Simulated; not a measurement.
# Cu3S: results and run times by method

Cu3S has 4 atoms, and is taken here as neutral and with spin multiplicity 2. A run at the PBE0-D4/def2-TZVP level (172 basis functions) needed 4.0 s, on 4 threads of an Intel Xeon 6975P-C (Granite Rapids). Every run below took under ten seconds.

Neighbour distances: Cu–Cu 2.71 Å, Cu–S 2.16 Å. Single points, computed with an electronic-structure code. Settings: def2-TZVP (172 functions); unrestricted; no search from other starts. Each run used 4 threads of an Intel Xeon 6975P-C (Granite Rapids).

| Method | Energy (hartree) | Wall time | Notes |
| --- | --- | --- | --- |
| PBE-D4 | −5318.96930 | 1.9 s | started from an earlier run |
| r²SCAN-D4 | −5319.78320 | 5.5 s | started from an earlier run |
| PBE0-D4 | −5318.97375 | 4.0 s |  |

No ratio to PBE-D4 is drawn for r²SCAN-D4 or PBE0-D4, because of different settings or a start from an earlier run.

The PBE0-D4 run was launched with `dft run in.yaml --threads 4 --pin off --events-out ev --progress --plain --max-ram 4787MiB`.

Times are wall-clock times, each measured once on a shared host, where other jobs can slow it. The times of the program are those of a development build of December 2026. The results hold for the settings shown, and need not be converged.
